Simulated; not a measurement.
What PBE and CCSD(T) cost for CH5ClOSi

CH5ClOSi has 9 atoms, and is taken here as neutral and with spin multiplicity 1. A run at the CCSD(T)/def2-TZVPP level (216 basis functions) finished in 63 s, on 4 threads of a virtual AMD Turin. Every run below took under five minutes.

Neighbour distances include: Si–Cl 2.07 Å, Si–O 1.64 Å, Si–C 1.85 Å, Si–H 1.48 Å. The geometry need not be a minimum. Single points, run with an electronic-structure code. Hardware for each run: 4 threads of a virtual AMD Turin.

Method     Basis                       Energy (hartree)  Correlation energy (hartree)  HOMO–LUMO gap (eV)  Wall time  Notes
BLYP-D4    def2-TZVPP (216 functions)  −866.19054        –                             –                   1.7 s
PBE-D4     def2-TZVPP (216 functions)  −865.74971        –                             –                   1.5 s
B97M-V     def2-TZVPP (216 functions)  −866.01049        –                             –                   4.4 s
r²SCAN-D4  def2-TZVPP (216 functions)  −866.10867        –                             –                   2.5 s
HF         STO-3G (33 functions)       −854.43350        –                             –                   0.30 s
B3LYP-D4   def2-TZVPP (216 functions)  −866.27540        –                             –                   2.2 s
PBE0-D4    def2-TZVPP (216 functions)  −865.82545        –                             9.22                2.0 s
ωB97M-V    def2-TZVPP (216 functions)  −866.13317        –                             –                   6.0 s
PBE-QIDH   def2-TZVPP (216 functions)  −865.64092        –                             –                   6.0 s      12 frozen orbitals
MP2        def2-QZVPP (404 functions)  −865.09267        −0.79116                      –                   21 s       12 frozen orbitals
RPA@PBE    def2-TZVPP (216 functions)  −865.42891        −1.20328                      –                   5.5 s      12 frozen orbitals
CCSD(T)    def2-TZVPP (216 functions)  −865.07492        −0.80122                      –                   63 s       12 frozen orbitals

On like hardware and at like settings, PBE-QIDH/def2-TZVPP took about 4.1 times as long as PBE-D4/def2-TZVPP, RPA@PBE/def2-TZVPP about 3.8 times and CCSD(T)/def2-TZVPP about 43 times. No ratio to PBE-D4/def2-TZVPP is drawn for MP2/def2-QZVPP, since the runs differ in settings.

The CCSD(T)/def2-TZVPP run was launched with:
    dft run in.yaml --threads 4 --pin off --events-out ev --progress --plain --max-ram 9574MiB

Times are wall-clock times, each measured once on a shared host, where other jobs can slow it. The program was a development build of December 2026, and later builds may differ in speed. Unless noted, its times include a search for a lower state from other starts. The results hold for the settings shown, and need not be converged.
